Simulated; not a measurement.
# Si3H2ClF: results and run times by method

Si3H2ClF (SMILES F[Si+]=[SiH][SiH]Cl) has 7 atoms, and is taken here with a charge of +1 and with spin multiplicity 2. A run at the r²SCAN-D4/def2-SVP level (96 basis functions) took 4.8 s, on 2 threads of an Intel Xeon Platinum 8259CL (Cascade Lake).

Neighbour distances: Si–Cl 1.99 Å, Si–Si 2.28 to 2.31 Å, Si–F 1.61 Å, Si–H 1.46 to 1.49 Å. Single points, computed with an electronic-structure code. Settings: unrestricted. Each run used 2 threads of an Intel Xeon Platinum 8259CL (Cascade Lake).

| Method | Basis | Energy (hartree) | Wall time | Notes |
| --- | --- | --- | --- | --- |
| r²SCAN-D4 | def2-SVP (96 functions) | −1428.78483 | 4.8 s | no search from other starts |
| HF | STO-3G (43 functions) | −1410.39044 | 1.8 s |  |

No cost ratio is given, since the runs differ in settings.

The r²SCAN-D4/def2-SVP run was launched with `dft run input.yaml --threads 2 --pin off --max-ram 4350MiB --events-out events.jsonl --progress --plain --runs-dir runs`.

Times are wall-clock times, each measured once on a host shared with other jobs, which makes it rough. The times of the program are those of a development build of December 2026. Unless noted, its times include a search for a lower state from other starts. Results belong to these settings; their convergence is not shown here.
